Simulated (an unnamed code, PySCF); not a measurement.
# C3H2Cl3F: results and run times by method

C3H2Cl3F (SMILES FCC(Cl)=C(Cl)Cl) has 9 atoms, and is taken here as neutral and with spin multiplicity 1. A run at the CCSD(T)/def2-SVP level (120 basis functions) needed 22 s in the unnamed code, on 2 threads of an Intel Xeon at 2.7 GHz.

Neighbour distances: C–Cl 1.72 to 1.74 Å, C–F 1.38 Å, C–C 1.36 to 1.50 Å, C–H 1.11 Å. Single points, computed with the unnamed code. Each run used 2 threads of an Intel Xeon at 2.7 GHz.
- MP2 (def2-TZVPP, 278 functions; 19 frozen orbitals): 17 s; energy −1594.07635 hartree, correlation energy −1.30191 hartree
- CCSD(T) (def2-SVP, 120 functions; 19 frozen orbitals): 22 s; energy −1593.11302 hartree, correlation energy −1.07217 hartree

No ratio is drawn from the two times, since the runs differ in settings.

Another geometry was used too. Neighbour distances: C–Cl 1.71 to 1.72 Å, C–F 1.37 Å, C–C 1.34 to 1.50 Å, C–H 1.09 to 1.10 Å. Single point, run with PySCF 2.14.0 (with in-house routines). Settings: def2-SVP (120 functions); density fitting; continuum solvent, chloroform. B3LYP result: energy −1595.36098 hartree, HOMO–LUMO gap 5.90 eV, dipole 1.63 D.

Neighbour distances: C–Cl 1.71 to 1.72 Å, C–F 1.37 Å, C–C 1.34 to 1.50 Å, C–H 1.09 to 1.10 Å. Single point, computed with the unnamed code. Settings: def2-SVP (120 functions); no search from other starts. r²SCAN-D4 took 2.2 s on 2 threads of an Intel Xeon at 2.7 GHz. Result: energy −1595.13154 hartree.

The CCSD(T)/def2-SVP run was launched with `dft run input.yaml --threads 2 --pin off --max-ram 4350MiB --events-out events.jsonl --progress --plain --runs-dir runs`.

Each time is the wall time of a single run on a host shared with other jobs, which makes it rough. The unnamed code was a development build of December 2026, and later builds may differ in speed. Unless noted, its times include a search for a lower state from other starts. Results belong to these settings; their convergence is not shown here.
